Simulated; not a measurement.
# What BHLYP and PBE0 cost for CH5B2I

CH5B2I has 9 atoms, and is taken here with a charge of +1 and with spin multiplicity 2. A run at the PBE0-D3(BJ)/def2-TZVP level (173 basis functions) finished in 6.0 s, on 2 threads of an Intel Xeon 6975P-C (Granite Rapids).

Neighbour distances include: B–I 2.35 to 2.74 Å, B–C 1.73 Å, B–B 1.56 Å, C–H 0.95 to 1.19 Å. The geometry need not be a minimum. Single point with forces, run with an electronic-structure code. Settings: def2-TZVPD (215 functions); restricted open-shell; core potential. BHLYP-D3(BJ)-ATM took 30 s on 2 threads of an Intel Xeon 6975P-C (Granite Rapids). Result: energy −387.93506 hartree.

Another geometry was used too. Neighbour distances include: B–I 2.34 to 2.71 Å, B–C 1.50 Å, B–B 1.86 Å, C–H 0.72 to 1.34 Å. The geometry need not be a minimum. Single point with forces, run with an electronic-structure code. Settings: def2-TZVP (173 functions); unrestricted; core potential. PBE0-D3(BJ) took 6.0 s on 2 threads of an Intel Xeon 6975P-C (Granite Rapids). Result: energy −387.78399 hartree.

The PBE0-D3(BJ)/def2-TZVP run was launched with `dft run in.yaml --threads 2 --pin off --events-out ev --progress --plain --max-ram 4352MiB`.

Each time is the wall time of a single run on a host shared with other jobs, which makes it rough. The program was a development build of December 2026, and later builds may differ in speed. Unless noted, its times include a search for a lower state from other starts. The results hold for the settings shown, and need not be converged.
